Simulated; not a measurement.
# The cost of calculations on TiSiH4O4Cl4

TiSiH4O4Cl4 has 14 atoms, and is taken here as neutral and with spin multiplicity 1. A run at the CCSD(T)/def2-TZVPP level finished in 54 s, on one NVIDIA H100 GPU and 4 threads of an AMD EPYC 7R13 (Zen 3). Every run below took under a minute.

Neighbour distances include: Ti–Cl 2.16 to 2.64 Å, Ti–Si 3.36 Å, Ti–O 1.88 Å, Si–O 1.63 to 1.71 Å. The geometry comes from a search for a transition state. Single points, run with an electronic-structure code. Settings: def2-TZVPP. Hardware for each run: one NVIDIA H100 GPU and 4 threads of an AMD EPYC 7R13 (Zen 3).

| Method | Energy (hartree) | Dipole (D) | Wall time | Notes |
| --- | --- | --- | --- | --- |
| LDA | −3272.52836 | 1.93 | 3.1 s | also forces |
| PBE-D4 | −3282.36024 | 1.94 | 3.1 s | also forces |
| B97M-V | −3282.91621 | 1.96 | 3.8 s | also forces |
| r²SCAN-D4 | −3283.47219 | 1.98 | 3.4 s | also forces |
| B3LYP-D4 | −3283.88244 | 1.91 | 3.3 s | also forces |
| PBE0-D4 | −3282.52486 | 1.92 | 3.2 s | also forces |
| ωB97M-V | −3283.50640 | 1.90 | 5.4 s | also forces |
| B2PLYP | −3282.77821 | – | 3.7 s |  |
| MP2 | −3280.07714 | – | 2.3 s |  |
| CCSD(T) | −3280.23609 | – | 54 s |  |

No ratio to PBE-D4 is drawn for the higher levels, because of different settings or a GPU on a shared host.

Each time is the wall time of a single run on a shared host, where other jobs can slow it. Other jobs may have used the GPU too. The times of the program are those of a development build of December 2026. Unless noted, its times include a search for a lower state from other starts. The results hold for the settings shown, and need not be converged.
